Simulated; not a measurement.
# What PBE and PBE0 cost for VH2O4

VH2O4 has 7 atoms, and is taken here with a charge of −1 and with spin multiplicity 3, which need not be its ground state. A run at the PBE0-D4/def2-TZVPD level (226 basis functions) finished in 21 s, on 4 threads of an Arm Neoverse V1. Every run below took under a minute.

Neighbour distances: V–O 1.63 to 1.87 Å, O–H 0.97 Å. Single points, computed with an electronic-structure code. Settings: def2-TZVPD (226 functions); unrestricted; no search from other starts. Each run used 4 threads of an Arm Neoverse V1.
- PBE-D4 (started from an earlier run): 12 s; energy −1245.86468 hartree
- r²SCAN-D4 (started from an earlier run): 13 s; energy −1246.20930 hartree
- PBE0-D4: 21 s; energy −1245.82392 hartree

No ratio to PBE-D4 is drawn for r²SCAN-D4 or PBE0-D4, because of different settings or a start from an earlier run. The highest filled level lies above zero in at least one run, where the extra charge is then held only by the finite basis.

The PBE0-D4 run was launched with `dft run in.yaml --threads 4 --pin off --events-out ev --progress --plain --max-ram 3916MiB`.

Times are wall-clock times, each measured once on a host shared with other jobs, which makes it rough. The program was a development build of December 2026, and later builds may differ in speed. The results hold for the settings shown, and need not be converged.
